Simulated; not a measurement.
# GeSi2H4Se: results and run times by method

GeSi2H4Se has 8 atoms, and is taken here as neutral and with spin multiplicity 1. A run at the r²SCAN-D4/def2-SVP level (120 basis functions) needed 2.5 s, on 2 threads of an Arm Neoverse V2.

Neighbour distances include: Ge–Se 2.54 Å, Si–Se 2.33 to 2.61 Å, Ge–Si 2.47 Å, Si–Si 2.34 Å. No bond of normal length joins GeSi2H2Se, H and H, which come within 0.80 Å. Single points, run with an electronic-structure code. Hardware for each run: 2 threads of an Arm Neoverse V2.

| Method | Basis | Energy (hartree) | Wall time | Notes |
| --- | --- | --- | --- | --- |
| r²SCAN-D4 | def2-SVP (120 functions) | −5059.09878 | 2.5 s | no search from other starts |
| HF | STO-3G (58 functions) | −4998.73700 | 0.36 s |  |

No cost ratio is given, since the runs differ in settings.

The r²SCAN-D4/def2-SVP run was launched with `dft run input.yaml --threads 2 --pin off --max-ram 4350MiB --events-out events.jsonl --progress --plain --runs-dir runs`.

Each time is the wall time of a single run on a shared host, where other jobs can slow it. The times of the program are those of a development build of December 2026. Unless noted, its times include a search for a lower state from other starts. The results hold for the settings shown, and need not be converged.
